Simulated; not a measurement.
# How long does PBE0 take for HBrCl?

HBrCl has 3 atoms, and is taken here with a charge of −1 and with spin multiplicity 1. A run at the PBE0-D4/def2-SVPD level (76 basis functions) took 2.1 s, on 1 thread of an Arm Neoverse V1. Every run below took under ten seconds.

Neighbour distances: Br–Cl 2.60 Å. No bond of normal length joins BrCl and H, which come within 2.37 Å. Single points with forces, computed with an electronic-structure code.
- PBE-D4 (def2-TZVPD, 112 functions): 4.3 s on 1 thread of an Arm Neoverse V2; energy −3034.37085 hartree
- PBE0-D4 (def2-SVPD, 76 functions): 2.1 s on 1 thread of an Arm Neoverse V1; energy −3034.01456 hartree

No cost ratio is given, since the runs differ in hardware and settings.

The PBE0-D4/def2-SVPD run was launched with `dft run input.yaml --threads 1 --pin off --max-ram 2560MiB --backend cpu --events-out ev --progress --plain --runs-dir out`.

Times are wall-clock times, each measured once on a shared host, where other jobs can slow it. The program was a development build of December 2026, and later builds may differ in speed. Unless noted, its times include a search for a lower state from other starts. Results belong to these settings; their convergence is not shown here.
